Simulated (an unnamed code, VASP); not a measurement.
How long does G₀W₀@PBE take for SnBr2?

The system is a crystal of composition SnBr2. A run at the G₀W₀@PBE level (3 atoms, 4×4×4 k mesh) needed 21 min in the unnamed code, on 2 threads of an Arm Neoverse N1.

Cell: 3 atoms, space group Fm-3m, edges of 5.146 Å, angles of 60°, 32.12 Å³ per atom. Single points, computed with the unnamed code. Settings: no spin polarisation.

Method       Basis        k mesh  Gap (eV)  Pressure (GPa)  Wall time  Hardware                    Notes
PBE          PAW, 420 eV  6×6×6   2.20      0.7             1.5 s      2 threads, Arm Neoverse V1  also forces, stress and bands on a path
PBEsol       PAW, 420 eV  4×4×4   2.08      −1.4            0.74 s     4 threads, Arm Neoverse N1  also forces and stress
r²SCAN       PAW, 500 eV  6×6×6   2.54      0.0             3.6 s      2 threads, Arm Neoverse V1  also forces, stress and bands on a path
HF           PAW, 420 eV  4×4×4   8.40      4.6             1.7 min    2 threads, Arm Neoverse N1  also forces, stress and bands on a path
HSE06        PAW, 420 eV  4×4×4   2.93      0.0             14 s       4 threads, Arm Neoverse N1  also forces and stress
PBE0         PAW, 420 eV  4×4×4   3.60      0.0             87 s       2 threads, Arm Neoverse N1  also forces, stress, bands on a path and fields on a grid
G₀W₀@LDA     PAW, 420 eV  4×4×4   3.05      –               1.8 min    2 threads, Arm Neoverse V1  362 empty bands; screening to 140 eV; contour deformation
G₀W₀@PBE     PAW, 420 eV  4×4×4   3.18      –               21 min     2 threads, Arm Neoverse N1  714 empty bands; screening to 220 eV; contour deformation
G₀W₀@r²SCAN  PAW, 500 eV  4×4×4   3.27      –               2.0 min    2 threads, Arm Neoverse V1  362 empty bands; screening to 140 eV; contour deformation

No ratio to PBE is drawn for the higher levels, since the runs differ in hardware or settings. The gap is 0.85 eV wider with HSE06 than with PBEsol. The 3.05 eV of G₀W₀@LDA is a quasiparticle gap; its starting point has 2.02 eV.

The cell is the same as above. Single points, computed with VASP 6.6.1. Settings: no spin polarisation.

Method  Basis                   k mesh  Gap (eV)  Pressure (GPa)  Notes
PBE     PAW (Br, Sn_d), 500 eV  6×6×6   2.20      0.7
r²SCAN  PAW (Br, Sn_d), 550 eV  6×6×6   2.55      0.0             also fields on a grid
HSE06   PAW (Br, Sn_d), 400 eV  5×5×5   3.05      −0.1

Starting cell: 3 atoms, space group Fm-3m, edges of 5.183 Å, angles of 60°, 32.82 Å³ per atom. Relaxations of cell and atoms, run with the unnamed code. Settings: a 6×6×6 k mesh; no spin polarisation. Each one ran with 2 threads of an Arm Neoverse N1.

Method  Basis        Relaxed volume (Å³/atom)  Gap (eV)  Wall time  Notes
PBEsol  PAW, 420 eV  30.81                     2.05      6.6 s
r²SCAN  PAW, 500 eV  32.12                     2.54      15 s       also fields on a grid

No ratio is drawn from the two times, since the runs differ in settings.

The G₀W₀@PBE run was launched with:
    dft run input.yaml --threads 2 --pin off --max-ram 2211MiB --backend cpu --events-out ev --progress --plain --runs-dir out

Times are wall-clock times, each measured once on a host shared with other jobs, which makes it rough. The times of the unnamed code are those of a development build of December 2026. Gaps are read on the k mesh, which can miss the band edges. The results hold for the settings shown, and need not be converged.
